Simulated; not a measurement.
# How long does PBE0 take for Zr3H2O7?

Zr3H2O7 has 12 atoms, and is taken here as neutral and with spin multiplicity 3, which need not be its ground state. A run at the PBE0-D4/def2-TZVP level (349 basis functions) needed 48 s, on 4 threads of an Arm Neoverse V1.

Neighbour distances include: Zr–Zr 3.05 to 3.17 Å, Zr–O 1.75 to 2.29 Å, O–O 1.48 Å, Zr–H 1.91 Å. Single points, run with an electronic-structure code. Settings: def2-TZVP (349 functions); unrestricted; no search from other starts; core potential. Each one ran with 4 threads of an Arm Neoverse V1.
- PBE-D4 (started from an earlier run): 35 s; energy −669.08917 hartree
- r²SCAN-D4 (started from an earlier run): 54 s; energy −669.38768 hartree
- PBE0-D4: 48 s; energy −668.94239 hartree

No ratio to PBE-D4 is drawn for r²SCAN-D4 or PBE0-D4, because of different settings or a start from an earlier run.

The PBE0-D4 run was launched with `dft run in.yaml --threads 4 --pin off --events-out ev --progress --plain --max-ram 4787MiB`.

Times are wall-clock times, each measured once on a host shared with other jobs, which makes it rough. The times of the program are those of a development build of December 2026. Results belong to these settings; their convergence is not shown here.
